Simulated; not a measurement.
# The cost of calculations on LiAlGeNH7

LiAlGeNH7 (SMILES [Li][GeH2][NH2+][AlH3-]) has 11 atoms, and is taken here as neutral and with spin multiplicity 1. A run at the r²SCAN-D4/def2-SVP level (108 basis functions) needed 2.5 s, on 2 threads of an Arm Neoverse V1.

Neighbour distances include: Ge–N 2.02 Å, Li–Ge 2.41 Å, Al–N 1.98 Å, Ge–H 1.53 Å. Single points, run with an electronic-structure code. Hardware for each run: 2 threads of an Arm Neoverse V1.

| Method | Basis | Energy (hartree) | Wall time | Notes |
| --- | --- | --- | --- | --- |
| r²SCAN-D4 | def2-SVP (108 functions) | −2385.45672 | 2.5 s | no search from other starts |
| HF | STO-3G (44 functions) | −2355.92403 | 0.24 s |  |

No ratio is drawn from the two times, since the runs differ in settings.

The r²SCAN-D4/def2-SVP run was launched with `dft run input.yaml --threads 2 --pin off --max-ram 4350MiB --events-out events.jsonl --progress --plain --runs-dir runs`.

Times are wall-clock times, each measured once on a shared host, where other jobs can slow it. The program was a development build of December 2026, and later builds may differ in speed. Unless noted, its times include a search for a lower state from other starts. The results hold for the settings shown, and need not be converged.
